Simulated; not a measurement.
# How long does r²SCAN take for CH3CuO?

CH3CuO has 6 atoms, and is taken here as neutral and with spin multiplicity 1. A run at the r²SCAN-D4/def2-SVP level (74 basis functions) needed 1.4 s, on 2 threads of an Arm Neoverse V1. Every run below took under ten seconds.

Neighbour distances: Cu–C 1.79 Å, C–O 1.14 Å, Cu–H 1.49 Å. No bond of normal length joins CHCuO, H and H, which come within 0.78 Å. Single points, run with an electronic-structure code. Hardware for each run: 2 threads of an Arm Neoverse V1.

| Method | Basis | Energy (hartree) | Wall time | Notes |
| --- | --- | --- | --- | --- |
| r²SCAN-D4 | def2-SVP (74 functions) | −1755.20811 | 1.4 s | no search from other starts |
| HF | STO-3G (31 functions) | −1733.19807 | 1.2 s |  |

No ratio is drawn from the two times, since the runs differ in settings.

The r²SCAN-D4/def2-SVP run was launched with `dft run input.yaml --threads 2 --pin off --max-ram 4350MiB --events-out events.jsonl --progress --plain --runs-dir runs`.

Each time is the wall time of a single run on a host shared with other jobs, which makes it rough. The times of the program are those of a development build of December 2026. Unless noted, its times include a search for a lower state from other starts. The results hold for the settings shown, and need not be converged.
